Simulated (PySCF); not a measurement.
# How long does PBE0 take for C4H7N2?

C4H7N2 (SMILES CC1=[NH+]C=NC1) has 13 atoms, and is taken here with a charge of +1 and with spin multiplicity 1. A run at the PBE0-D3(BJ)/def2-TZVP level (228 basis functions) took 12 s in PySCF, on 1 thread of an Arm Neoverse V1.

Neighbour distances: C–N 1.26 to 1.43 Å, C–C 1.47 to 1.49 Å, N–H 1.02 Å, C–H 1.09 to 1.11 Å. Single points, computed with PySCF 2.14.0 (with in-house routines). Settings: def2-TZVP (228 functions); density fitting. Each one ran with 1 thread of an Arm Neoverse V1.
- BP86-D3(BJ): 26 s; energy −265.98741 hartree, HOMO–LUMO gap 3.58 eV
- B97-2: 10 s; energy −265.87937 hartree, HOMO–LUMO gap 5.80 eV
- LC-ωPBE: 28 s; energy −265.79204 hartree, HOMO–LUMO gap 11.28 eV
- PBE0-D3(BJ): 12 s; energy −265.66793 hartree, HOMO–LUMO gap 6.15 eV

With matching settings and hardware, PBE0-D3(BJ) took about 0.46 times as long as BP86-D3(BJ). A ratio under one can come from fewer iterations or a quieter host.

Each time is the wall time of a single run on a host shared with other jobs, which makes it rough. Results belong to these settings; their convergence is not shown here.
